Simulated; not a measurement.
# Ba2ScO3F: results and run times by method

The system is a crystal of composition Ba2ScO3F. A run at the HSE06 level (7 atoms, 6×6×6 k mesh) finished in 5.4 min, on 4 threads of an Arm Neoverse V2. Every run below took under ten minutes.

Cell: 7 atoms, space group I4mm, edges of 7.372 Å, angles of 147.3°, 147.3° and 46.9°, 16.61 Å³ per atom. Single points with forces, stress and bands on a path, run with an electronic-structure code. Settings: no spin polarisation. Each run used 4 threads of an Arm Neoverse V2.

| Method | Basis | k mesh | Gap (eV) | Pressure (GPa) | Largest force (eV/Å) | Wall time | Notes |
| --- | --- | --- | --- | --- | --- | --- | --- |
| PBE | PAW, 420 eV | 8×8×8 | 3.65 | 1.9 | 0.133 | 12 s | also fields on a grid |
| r²SCAN | PAW, 500 eV | 8×8×8 | 4.01 | 0.0 | 0.002 | 17 s | also fields on a grid |
| HSE06 | PAW, 420 eV | 6×6×6 | 5.03 | −0.4 | 0.087 | 5.4 min |  |
| PBE0 | PAW, 420 eV | 6×6×6 | 5.77 | −0.4 | 0.079 | 5.4 min |  |

No ratio to PBE is drawn for r²SCAN, HSE06 or PBE0, since the runs differ in settings.

Starting cell: 7 atoms, space group I4mm, edges of 7.433 Å, angles of 147.4°, 147.4° and 46.8°, 16.97 Å³ per atom. Relaxation of cell and atoms, run with an electronic-structure code. Settings: plane waves to 500 eV with PAW; an 8×8×8 k mesh; no spin polarisation. r²SCAN took 74 s on 4 threads of an Arm Neoverse V2. Result: relaxed volume 16.61 Å³/atom, gap 4.01 eV.

The HSE06 run was launched with `dft run input.yaml --threads 4 --pin off --max-ram 5529MiB --backend cpu --events-out ev --progress --plain --runs-dir out`.

Times are wall-clock times, each measured once on a host shared with other jobs, which makes it rough. The times of the program are those of a development build of December 2026. Gaps are read on the k mesh, which can miss the band edges. Results belong to these settings; their convergence is not shown here.
